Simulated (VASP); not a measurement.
# What PBEsol and HSE06 cost for Si47C47

The system is a supercell of composition Si47C47 with a charge of −2 per cell. A run at the HSE06 level (94 atoms, 1×1×1 k mesh) finished in 10 min in VASP, on one NVIDIA H100 GPU and 4 MPI ranks on an AMD EPYC 7R13 (Zen 3).

Cell: 94 atoms, edges of 9.234, 10.663 and 10.076 Å, angles of 90°, 10.55 Å³ per atom. Single points with forces and stress, computed with VASP 6.6.1. Settings: plane waves to 520 eV with PAW (C, Si); a 1×1×1 k mesh; no spin polarisation.
- PBEsol: 7.4 min with 1 MPI rank on an Intel Xeon Platinum 8259CL (Cascade Lake); largest force 0.037 eV/Å
- HSE06 (PRECFOCK = Fast; also fields on a grid): 10 min on one NVIDIA H100 GPU and 4 MPI ranks on an AMD EPYC 7R13 (Zen 3); largest force 0.351 eV/Å

No ratio is drawn from the two times, since the runs differ in hardware and settings. The time of HSE06 includes a first step with PBE, which took 1.8 min. A busy host probably lengthened the run of HSE06.

Each step of the HSE06 run was launched with `mpirun -np 4 vasp_gam > vasp.out`.

Each time is the wall time of a single run on a host shared with other jobs, which makes it rough. Other jobs may have used the GPU too. Results belong to these settings; their convergence is not shown here.
